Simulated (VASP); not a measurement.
# Timings for AgS: PBE and HSE06

The system is a crystal of composition AgS. A run at the HSE06 level (2 atoms, 4×4×4 k mesh) needed 4.3 min in VASP, with 1 MPI rank on an Intel Xeon (Emerald Rapids).

Cell: 2 atoms, space group F-43m, edges of 3.843 Å, angles of 60°, 20.07 Å³ per atom. Single points, computed with VASP 6.6.1. Settings: no spin polarisation.
- PBE (plane waves to 500 eV with PAW (Ag, S); 11×11×11 mesh): 64 s with 1 MPI rank on an Intel Xeon Platinum 8259CL (Cascade Lake); no gap, pressure 11.9 GPa
- HSE06 (plane waves to 400 eV with PAW (Ag, S); 4×4×4 mesh): 4.3 min with 1 MPI rank on an Intel Xeon (Emerald Rapids); no gap, pressure 10.0 GPa

No ratio is drawn from the two times, since the runs differ in hardware and settings. The time of HSE06 includes a first step with PBE, which took 5.9 s.

Each step of the HSE06 run was launched with `mpirun -np 1 vasp_std > vasp.out`.

Times are wall-clock times, each measured once on a host shared with other jobs, which makes it rough. The 4×4×4 mesh is coarse, and a denser one would cost more. The results hold for the settings shown, and need not be converged.
